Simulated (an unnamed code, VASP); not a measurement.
# The cost of calculations on SiC

The system is a periodic cell of composition SiC.

Cell: 54 atoms, space group F-43m, edges of 9.291 Å, angles of 60°, 10.50 Å³ per atom. Single points with forces, run with the unnamed code. Settings: no spin polarisation.
- PBE (plane waves to 420 eV with PAW (an earlier set); 2×2×2 shifted mesh): 5.0 s on 8 threads of an Intel Xeon Platinum 8375C (Ice Lake); gap 1.94 eV, largest force 0.007 eV/Å
- r²SCAN (plane waves to 500 eV with PAW (an earlier set); 1×1×1 shifted mesh; also stress): 2.2 s on 8 threads of an Intel Xeon 6975P-C (Granite Rapids); gap 2.89 eV, pressure −2.8 GPa, largest force 0.100 eV/Å

No cost ratio is given, since the runs differ in hardware and settings.

Another cell: 54 atoms, space group F-43m, edges of 9.242 Å, angles of 60°, 10.34 Å³ per atom. Single point, computed with VASP 6.6.1. Settings: plane waves to 520 eV with PAW (C, Si); a 1×1×1 shifted k mesh; no spin polarisation; HSE06 (PRECFOCK = Fast) on one NVIDIA H100 GPU and 1 MPI rank on an AMD EPYC 7R13 (Zen 3). Result: gap 3.49 eV, pressure −0.8 GPa.

Each step of the HSE06 run was launched with `mpirun -np 1 vasp_std > vasp.out`.

Each time is the wall time of a single run on a host shared with other jobs, which makes it rough. The unnamed code was a development build of December 2026, and later builds may differ in speed. Gaps are read on the k mesh, which can miss the band edges. The 1×1×1 mesh is coarse, and a denser one would cost more. The results hold for the settings shown, and need not be converged.
